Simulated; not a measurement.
# What PBE and r²SCAN cost for ReI4

The system is a crystal of composition ReI4. A run at the r²SCAN level (5 atoms, 6×6×6 k mesh) took 4.8 min, on 1 thread of an Intel Xeon Platinum 8375C (Ice Lake). Every run below took under five minutes.

Cell: 5 atoms, space group P-43m, edges of 6.643 Å, angles of 90°, 58.63 Å³ per atom. Single points with forces, stress and populations, computed with an electronic-structure code. Settings: a 6×6×6 k mesh; spin-polarised. Hardware for each run: 1 thread of an Intel Xeon Platinum 8375C (Ice Lake).

| Method | Basis | Gap (eV) | Pressure (GPa) | Largest force (eV/Å) | Net moment (μB) | Wall time | Notes |
| --- | --- | --- | --- | --- | --- | --- | --- |
| PBE | PAW, 420 eV | none | 0.0 | 0.001 | 1.00 | 4.4 min | also bands on a path, DOS, Bader charges and fields on a grid |
| r²SCAN | PAW, 500 eV | none | −0.5 | 0.134 | 1.00 | 4.8 min |  |

No cost ratio is given, since the runs differ in settings.

The r²SCAN run was launched with `dft run input.yaml --threads 1 --pin off --max-ram 2560MiB --backend cpu --events-out ev --progress --plain --runs-dir out`.

Each time is the wall time of a single run on a shared host, where other jobs can slow it. The times of the program are those of a development build of December 2026. With spin, its times can include a search for a lower state. Some runs may not have reached the lowest state. The results hold for the settings shown, and need not be converged.
